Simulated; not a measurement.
# C2H8InN: results and run times by method

C2H8InN has 12 atoms, and is taken here with a charge of −1 and with spin multiplicity 2. A run at the PBE0-D4/def2-TZVPD level (239 basis functions) finished in 9.5 s, on 4 threads of an Arm Neoverse V2, building on an earlier run. Every run below took under a minute.

Neighbour distances: In–N 2.05 Å, C–N 1.44 Å, In–H 1.72 Å, C–H 1.10 to 1.11 Å. Single points, computed with an electronic-structure code. Settings: def2-TZVPD (239 functions); unrestricted; no search from other starts; core potential; started from an earlier run. Hardware for each run: 4 threads of an Arm Neoverse V2.

| Method | Energy (hartree) | Wall time |
| --- | --- | --- |
| PBE-D4 | −325.75140 | 6.5 s |
| r²SCAN-D4 | −325.91593 | 12 s |
| PBE0-D4 | −325.76601 | 9.5 s |

No ratio to PBE-D4 is drawn for r²SCAN-D4 or PBE0-D4, because of a start from an earlier run. The highest filled level lies above zero in at least one run, where the extra charge is then held only by the finite basis.

The PBE0-D4 run was launched with `dft run in.yaml --threads 4 --pin off --events-out ev --progress --plain --max-ram 3916MiB`.

Each time is the wall time of a single run on a shared host, where other jobs can slow it. The times of the program are those of a development build of December 2026. Results belong to these settings; their convergence is not shown here.
